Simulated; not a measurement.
# How long does PBE0 take for PdAg3?

PdAg3 has 4 atoms, and is taken here with a charge of −1 and with spin multiplicity 1. A run at the PBE0-D4/def2-TZVPD level (160 basis functions) took 2.9 s, on 4 threads of an Arm Neoverse V2, building on an earlier run. Every run below took under ten seconds.

Neighbour distances: Ag–Ag 2.68 Å, Pd–Ag 2.63 to 2.64 Å. Single points, run with an electronic-structure code. Settings: def2-TZVPD (160 functions); no search from other starts; core potential; started from an earlier run. Hardware for each run: 4 threads of an Arm Neoverse V2.

| Method | Energy (hartree) | HOMO–LUMO gap (eV) | Wall time |
| --- | --- | --- | --- |
| PBE-D4 | −569.09778 | 0.57 | 1.9 s |
| r²SCAN-D4 | −569.21317 | 0.77 | 4.3 s |
| PBE0-D4 | −568.98432 | 1.83 | 2.9 s |

No ratio to PBE-D4 is drawn for r²SCAN-D4 or PBE0-D4, because of a start from an earlier run. The highest filled level lies above zero in at least one run, where the extra charge is then held only by the finite basis.

The PBE0-D4 run was launched with `dft run in.yaml --threads 4 --pin off --events-out ev --progress --plain --max-ram 3916MiB`.

Each time is the wall time of a single run on a shared host, where other jobs can slow it. The times of the program are those of a development build of December 2026. The results hold for the settings shown, and need not be converged.
